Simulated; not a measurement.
# Ge2N2H8S: results and run times by method

Ge2N2H8S (SMILES [NH2][GeH2][S][GeH2][NH2]) has 13 atoms, and is taken here as neutral and with spin multiplicity 1. A run at the CCSD(T)/def2-TZVPP level (312 basis functions) took 9.0 s, on one NVIDIA H100 GPU and 2 threads of an AMD EPYC 7R13 (Zen 3). Every run below took under ten seconds.

Neighbour distances: Ge–S 2.21 to 2.25 Å, Ge–N 1.83 to 1.85 Å, Ge–H 1.53 to 1.54 Å, N–H 1.01 to 1.02 Å. Single points, run with an electronic-structure code. Each run used one NVIDIA H100 GPU and 2 threads of an AMD EPYC 7R13 (Zen 3).

| Method | Basis | Energy (hartree) | Correlation energy (hartree) | HOMO–LUMO gap (eV) | Dipole (D) | Wall time | Notes |
| --- | --- | --- | --- | --- | --- | --- | --- |
| PBE-D4 | def2-TZVPP (312 functions) | −4665.72310 | – | 5.10 | 2.32 | 4.0 s | also forces |
| r²SCAN-D4 | def2-TZVPP (312 functions) | −4666.55436 | – | 5.76 | 2.36 | 4.7 s | also forces |
| B3LYP-D4 | def2-TZVPP (312 functions) | −4666.79055 | – | 6.69 | 2.31 | 5.5 s | also forces |
| PBE0-D4 | def2-TZVPP (312 functions) | −4665.87506 | – | 7.21 | – | 3.6 s |  |
| ωB97X-V | def2-TZVPP (312 functions) | −4666.18318 | – | 11.48 | – | 6.5 s |  |
| B2PLYP | def2-TZVPP (312 functions) | −4665.70141 | – | – | – | 3.5 s | 25 frozen orbitals |
| MP2 | def2-QZVPP (602 functions) | −4663.76949 | −1.70538 | – | – | 6.0 s | 25 frozen orbitals |
| CCSD(T) | def2-TZVPP (312 functions) | −4663.18090 | −1.21728 | – | – | 9.0 s | 25 frozen orbitals |

No ratio to PBE-D4/def2-TZVPP is drawn for the higher levels, because of different settings or a GPU on a shared host.

The CCSD(T)/def2-TZVPP run was launched with `dft run in.yaml --threads 2 --pin off --events-out ev --progress --plain --max-ram 31744MiB --backend cuda --devices 0, --max-vram 18GiB`.

Times are wall-clock times, each measured once on a shared host, where other jobs can slow it. Other jobs may have used the GPU too. The program was a development build of December 2026, and later builds may differ in speed. Unless noted, its times include a search for a lower state from other starts. The results hold for the settings shown, and need not be converged.
